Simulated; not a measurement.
# Timings for TiH3: PBE, CCSDT(Q) and more

TiH3 has 4 atoms, and is taken here with a charge of +1 and with spin multiplicity 1. A run at the CCSDT(Q)/def2-TZVPP level (106 basis functions) needed 4.5 s, on one NVIDIA H100 GPU and 2 threads of an AMD EPYC 7R13 (Zen 3). Every run below took under a minute.

Neighbour distances: Ti–H 1.73 Å. Single points, run with an electronic-structure code.

| Method | Basis | Energy (hartree) | Correlation energy (hartree) | Wall time | Hardware | Notes |
| --- | --- | --- | --- | --- | --- | --- |
| PBE | def2-TZVPP (106 functions) | −850.60445 | – | 16 s | 1 thread, AMD EPYC 7R13 (Zen 3) | unrestricted |
| r²SCAN | def2-TZVPP (106 functions) | −850.79489 | – | 6.0 s | 1 thread, AMD EPYC 7R13 (Zen 3) | unrestricted |
| HF | def2-TZVPP (106 functions) | −849.74075 | – | 17 s | 1 thread, AMD EPYC 7R13 (Zen 3) | unrestricted |
| B3LYP | def2-TZVPP (106 functions) | −850.85020 | – | 3.9 s | 1 thread, AMD EPYC 7R13 (Zen 3) | unrestricted |
| PBE0 | def2-TZVPP (106 functions) | −850.61527 | – | 4.2 s | 1 thread, AMD EPYC 7R13 (Zen 3) | unrestricted |
| ωB97M-V | def2-TZVPP (106 functions) | −850.74747 | – | 23 s | 1 thread, AMD EPYC 7R13 (Zen 3) | unrestricted |
| B2PLYP | def2-TZVPP (106 functions) | −850.56417 | – | 14 s | 1 thread, AMD EPYC 7R13 (Zen 3) | 9 frozen orbitals; unrestricted |
| RPA@PBE | def2-TZVPP (106 functions) | −850.01735 | −0.32952 | 19 s | 1 thread, AMD EPYC 7R13 (Zen 3) | 9 frozen orbitals; unrestricted |
| CCSD(T) | def2-TZVPP (106 functions) | −849.90824 | −0.17360 | 2.2 s | 1 thread, AMD EPYC 7R13 (Zen 3) | 9 frozen orbitals |
| CCSD(T) | def2-QZVPP (183 functions) | −849.92903 | −0.17751 | 3.9 s | 1 × NVIDIA H100 + 2 threads, AMD EPYC 7R13 (Zen 3) | 9 frozen orbitals |
| CCSDT(Q) | def2-TZVPP (106 functions) | −849.91037 | −0.17572 | 4.5 s | 1 × NVIDIA H100 + 2 threads, AMD EPYC 7R13 (Zen 3) | 9 frozen orbitals |
| CCSDTQ | def2-SVP (46 functions) | −849.76910 | −0.16882 | 4.7 s | 1 × NVIDIA H100 + 2 threads, AMD EPYC 7R13 (Zen 3) | 9 frozen orbitals |
| full CI | def2-SVP (46 functions) | −849.76870 | – | 8.0 s | 1 × NVIDIA H100 + 2 threads, AMD EPYC 7R13 (Zen 3) | 9 frozen orbitals |

No ratio to PBE/def2-TZVPP is drawn for the higher levels, because of different hardware or settings or searches for a lower state. ⟨S²⟩ of the unrestricted determinant reaches 0.67, against 0.00 for a pure spin state. CCSDT(Q)/def2-TZVPP lies 2.13 millihartree below CCSD(T)/def2-TZVPP. The T1 diagnostic reaches 0.056, so coupled cluster is less dependable here than usual.

The CCSDT(Q)/def2-TZVPP run was launched with `dft run in.yaml --threads 2 --pin off --events-out ev --progress --plain --max-ram 16896MiB --backend cuda --devices 0, --max-vram 18GiB`.

Times are wall-clock times, each measured once on a shared host, where other jobs can slow it. Other jobs may have used the GPU too. The times of the program are those of a development build of December 2026. Unless noted, its times include a search for a lower state from other starts. The results hold for the settings shown, and need not be converged.
